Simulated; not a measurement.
# The cost of calculations on WNi8Si6

The system is a supercell of composition WNi8Si6. A run at the r²SCAN level (15 atoms, 4×4×4 k mesh) finished in 11 s, on one NVIDIA H100 GPU and 2 threads of an AMD EPYC 7R13 (Zen 3).

Cell: 15 atoms, edges of 6.549, 7.599 and 6.160 Å, angles of 55.7°, 73.4° and 51°, 13.03 Å³ per atom. Single points with forces, computed with an electronic-structure code. Settings: a 4×4×4 k mesh; no spin polarisation. Each run used one NVIDIA H100 GPU and 2 threads of an AMD EPYC 7R13 (Zen 3).

| Method | Basis | Gap (eV) | Largest force (eV/Å) | Wall time |
| --- | --- | --- | --- | --- |
| LDA | PAW (an earlier set), 420 eV | none | 0.307 | 6.1 s |
| PBEsol | PAW (an earlier set), 420 eV | none | 0.123 | 6.1 s |
| r²SCAN | PAW (an earlier set), 500 eV | none | 0.239 | 11 s |

No ratio to LDA is drawn for r²SCAN, since the runs differ in settings.

Times are wall-clock times, each measured once on a shared host, where other jobs can slow it. Other jobs may have used the GPU too. The program was a development build of December 2026, and later builds may differ in speed. The results hold for the settings shown, and need not be converged.
